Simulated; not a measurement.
# What r²SCAN and HSE06 cost for Ge63H

The system is a supercell of composition Ge63H. A run at the HSE06 level (64 atoms, 1×1×1 shifted k mesh) needed 2.5 min, on one NVIDIA GB300 GPU and 8 threads of an Arm Neoverse V2. Every run below took under five minutes.

Cell: 64 atoms, edges of 11.351 Å, angles of 90°, 22.85 Å³ per atom. Single points with forces, populations and analysis of states, computed with an electronic-structure code. Settings: a 1×1×1 shifted k mesh; spin-polarised; symmetry off. Hardware for each run: one NVIDIA GB300 GPU and 8 threads of an Arm Neoverse V2.

| Method | Basis | Gap (eV) | Largest force (eV/Å) | Net moment (μB) | Wall time |
| --- | --- | --- | --- | --- | --- |
| r²SCAN | PAW, 500 eV | 0.19 | 0.444 | 1.00 | 16 s |
| HSE06 | PAW, 420 eV | – | 0.404 | – | 2.5 min |

No ratio is drawn from the two times, since the runs differ in settings. At one k point in this cell, the results of HSE06 may be off.

The HSE06 run was launched with `dft run in.yaml --threads 8 --pin off --max-ram 118750MiB --runs-dir r --events-out ev --progress --plain --backend cuda --devices 0,`.

Each time is the wall time of a single run on a shared host, where other jobs can slow it. Other jobs may have used the GPU too. The program was a development build of December 2026, and later builds may differ in speed. With spin, its times can include a search for a lower state. Gaps lie between the cell's highest filled and lowest empty level on the k mesh. The results hold for the settings shown, and need not be converged.
